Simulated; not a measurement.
# SiH2OClF at 2 levels of theory: results, times and hardware

SiH2OClF (SMILES O[SiH](F)Cl) has 6 atoms, and is taken here as neutral and with spin multiplicity 3, which need not be its ground state. A run at the PBE0/def2-TZVPD level (187 basis functions) needed 30 s, on 2 threads of an Intel Xeon at 2.5 GHz (Skylake/Cascade Lake). Every run below took under a minute.

Neighbour distances include: Si–Cl 2.06 Å, Si–F 1.61 Å, Si–O 1.63 Å, Si–H 1.46 Å. Single point, computed with an electronic-structure code. Settings: def2-TZVPD (187 functions); unrestricted. PBE0 took 30 s on 2 threads of an Intel Xeon at 2.5 GHz (Skylake/Cascade Lake). Result: energy −925.50442 hartree.

Another geometry was used too. Neighbour distances include: Si–Cl 2.00 Å, Si–F 1.61 Å, Si–O 1.61 Å, Si–H 1.44 Å. Single point, computed with an electronic-structure code. Settings: def2-SVP (74 functions); unrestricted; no search from other starts. r²SCAN-D4 took 4.2 s on 2 threads of an Intel Xeon at 2.5 GHz (Skylake/Cascade Lake). Result: energy −925.30242 hartree.

The PBE0/def2-TZVPD run was launched with `dft run input.yaml --threads 2 --pin off --max-ram 4350MiB --events-out events.jsonl --progress --plain --runs-dir runs`.

Each time is the wall time of a single run on a shared host, where other jobs can slow it. The program was a development build of December 2026, and later builds may differ in speed. Unless noted, its times include a search for a lower state from other starts. The results hold for the settings shown, and need not be converged.
